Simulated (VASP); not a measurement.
# LiRe3 at 3 levels of theory: results, times and hardware

The system is a crystal of composition LiRe3. A run at the r²SCAN level (4 atoms, 6×6×6 k mesh) finished in 8.2 min in VASP, with 1 MPI rank on an Intel Xeon Platinum 8481C (Sapphire Rapids).

Cell: 4 atoms, space group Fm-3m, edges of 4.317 Å, angles of 60°, 14.23 Å³ per atom. Single points, computed with VASP 6.6.1. Settings: no spin polarisation.
- LDA (plane waves to 520 eV with PAW (Li_sv, Re); 7×7×7 mesh): 11 s with 1 MPI rank on an Intel Xeon 6975P-C (Granite Rapids); no gap
- PBE (plane waves to 520 eV with PAW (Li_sv, Re); 7×7×7 mesh): 13 s with 1 MPI rank on an Intel Xeon 6975P-C (Granite Rapids); no gap
- r²SCAN (plane waves to 830 eV with PAW (Li_sv, Re); 6×6×6 mesh): 8.2 min with 1 MPI rank on an Intel Xeon Platinum 8481C (Sapphire Rapids); no gap, pressure −7.6 GPa

No ratio to PBE is drawn for r²SCAN, since the runs differ in hardware and settings. The time of r²SCAN includes a first step with PBE, which took 2.1 min. A busy host probably lengthened the run of r²SCAN.

Each step of the r²SCAN run was launched with `mpirun -np 1 vasp_std > vasp.out`.

Times are wall-clock times, each measured once on a host shared with other jobs, which makes it rough. Results belong to these settings; their convergence is not shown here.
